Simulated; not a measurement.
Timings for Cd2Se3: PBE, RPA@PBE and more

Cd2Se3 has 5 atoms, and is taken here with a charge of −1 and with spin multiplicity 2. A run at the RPA@PBE/def2-TZVPD level (251 basis functions) needed 22 s, on 4 threads of an Arm Neoverse V2, building on an earlier run. Every run below took under a minute.

Neighbour distances: Cd–Cd 3.14 Å, Cd–Se 2.45 to 3.19 Å, Se–Se 2.46 Å. Single points, run with an electronic-structure code. Settings: def2-TZVPD (251 functions); unrestricted; no search from other starts; core potential; started from an earlier run. Each run used 4 threads of an Arm Neoverse V2.

Method     Energy (hartree)  Correlation energy (hartree)  Wall time  Notes
BLYP-D4    −7540.45970       –                             12 s
PBE-D4     −7539.35512       –                             11 s       also forces
r²SCAN-D4  −7540.50037       –                             20 s
HF         −7533.45796       –                             19 s
PBE0-D4    −7539.55723       –                             21 s
MP2        −7535.27234       −1.81438                      27 s       27 frozen orbitals
RPA@PBE    −7535.84699       −2.50148                      22 s       27 frozen orbitals

No ratio to PBE-D4 is drawn for the higher levels, since the runs differ in settings.

The RPA@PBE run was launched with:
    dft run in.yaml --threads 4 --pin off --events-out ev --progress --plain --max-ram 4787MiB

Times are wall-clock times, each measured once on a shared host, where other jobs can slow it. The times of the program are those of a development build of December 2026. The results hold for the settings shown, and need not be converged.
